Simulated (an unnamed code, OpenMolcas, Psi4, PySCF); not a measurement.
# InNH3Cl at 13 levels of theory: results, times and hardware

InNH3Cl (SMILES [NH2][InH][Cl]) has 6 atoms, and is taken here as neutral and with spin multiplicity 3, which need not be its ground state. A run at the CCSD(T)/def2-SVPD level (103 basis functions) needed 3.1 min in the unnamed code, on 1 thread of an Intel Xeon Platinum 8259CL (Cascade Lake).

Neighbour distances: In–Cl 2.34 Å, In–N 2.00 Å, In–H 1.69 Å, N–H 1.01 Å. Single points, run with the unnamed code. Settings: def2-SVPD (103 functions); unrestricted; core potential. Hardware for each run: 1 thread of an Intel Xeon Platinum 8259CL (Cascade Lake).

| Method | Energy (hartree) | Correlation energy (hartree) | Wall time | Notes |
| --- | --- | --- | --- | --- |
| PBE | −706.33500 | – | 27 s |  |
| SVWN5 | −704.32715 | – | 20 s |  |
| r²SCAN | −706.60243 | – | 54 s |  |
| HF | −704.63656 | – | 26 s |  |
| B3LYP | −706.67073 | – | 41 s |  |
| PBE0 | −706.37140 | – | 46 s |  |
| ωB97M-V | −706.47995 | – | 4.1 min |  |
| B2PLYP | −706.10960 | – | 34 s | 10 frozen orbitals |
| MP2 | −705.01936 | −0.38280 | 21 s | 10 frozen orbitals |
| CCSD(T) | −705.07294 | −0.43639 | 3.1 min | 10 frozen orbitals |

No ratio to PBE is drawn for the higher levels, because of different settings or searches for a lower state. MP2 gives 88 % of the correlation energy of CCSD(T).

The geometry is the same as above. Single points, computed with Psi4 1.11. Settings: def2-SVPD (103 functions); unrestricted; core potential.

| Method | Energy (hartree) | Correlation energy (hartree) | Dipole (D) | Notes |
| --- | --- | --- | --- | --- |
| PBE | −706.33501 | – | 4.00 |  |
| r²SCAN | −706.60253 | – | 5.59 | also forces |
| HF | −704.63656 | – | 7.73 |  |
| HSE06 | −706.39399 | – | 5.86 |  |
| MP2 | −705.01936 | −0.38280 | – | 10 frozen orbitals |
| MP3 | −705.05400 | −0.41744 | – | 10 frozen orbitals |

The geometry is the same as above. Single points, run with PySCF 2.14.0. Settings: def2-SVPD (103 functions); unrestricted; core potential. Hardware for each run: 1 thread of an Arm Neoverse V1.

| Method | Energy (hartree) | Dipole (D) | Notes |
| --- | --- | --- | --- |
| BLYP | −706.52258 | 3.58 |  |
| r²SCAN | −706.60242 | 5.59 |  |
| PBE0 | −706.37140 | 6.01 |  |
| B2PLYP | −706.10960 | – | 10 frozen orbitals |

The geometry is the same as above. Single points, computed with OpenMolcas 26.06. Settings: def2-SVPD (103 functions); unrestricted; core potential. Each one ran with 1 thread of an Arm Neoverse V1.

| Method | Energy (hartree) | Dipole (D) |
| --- | --- | --- |
| PBE | −706.33500 | 4.00 |
| r²SCAN | −706.60232 | 5.58 |
| HF | −704.63656 | 7.73 |
| B3LYP | −706.67073 | 5.06 |

The CCSD(T) run was launched with `dft run job.yaml --threads 1 --pin off --max-ram 3480MiB --events-out events.jsonl --progress --plain --runs-dir runs`.

Times are wall-clock times, each measured once on a shared host, where other jobs can slow it. The times of the unnamed code are those of a development build of December 2026. Unless noted, its times include a search for a lower state from other starts. Results belong to these settings; their convergence is not shown here.
